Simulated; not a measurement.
# The cost of calculations on CH7BGeO2

CH7BGeO2 has 12 atoms, and is taken here with a charge of −1 and with spin multiplicity 2. A run at the ωB97/def2-SVPD level (180 basis functions) finished in 45 s, on 4 threads of an Arm Neoverse V2.

Neighbour distances include: Ge–C 1.96 Å, B–Ge 2.09 Å, B–O 1.36 Å, Ge–H 1.55 Å. Single points with forces, computed with an electronic-structure code. Settings: unrestricted. Each run used 4 threads of an Arm Neoverse V2.

| Method | Basis | Energy (hartree) | Wall time |
| --- | --- | --- | --- |
| HF | 6-31G* (102 functions) | −2291.41488 | 2.3 s |
| ωB97 | def2-SVPD (180 functions) | −2294.37708 | 45 s |

No cost ratio is given, since the runs differ in settings.

The ωB97/def2-SVPD run was launched with `dft run in.yaml --threads 4 --pin off --events-out ev --progress --plain --max-ram 10444MiB`.

Each time is the wall time of a single run on a host shared with other jobs, which makes it rough. The program was a development build of December 2026, and later builds may differ in speed. Unless noted, its times include a search for a lower state from other starts. Results belong to these settings; their convergence is not shown here.
